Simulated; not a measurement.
# C2NaOTe: results and run times by method

C2NaOTe has 5 atoms, and is taken here with a charge of −1 and with spin multiplicity 1. A run at the r²SCAN-D4/def2-SVPD level (116 basis functions) took 2.8 s, on 2 threads of an Arm Neoverse V1. Every run below took under ten seconds.

Neighbour distances include: Na–Te 2.83 Å, Te–O 1.93 Å, C–Te 2.21 Å, Na–O 2.02 Å. Single points, computed with an electronic-structure code. Each one ran with 2 threads of an Arm Neoverse V1.
- r²SCAN-D4 (def2-SVPD, 116 functions; no search from other starts; core potential): 2.8 s; energy −581.50285 hartree
- HF (STO-3G, 51 functions): 0.38 s; energy −6855.31660 hartree

No ratio is drawn from the two times, since the runs differ in settings.

The r²SCAN-D4/def2-SVPD run was launched with `dft run input.yaml --threads 2 --pin off --max-ram 4350MiB --events-out events.jsonl --progress --plain --runs-dir runs`.

Each time is the wall time of a single run on a host shared with other jobs, which makes it rough. The times of the program are those of a development build of December 2026. Unless noted, its times include a search for a lower state from other starts. Results belong to these settings; their convergence is not shown here.
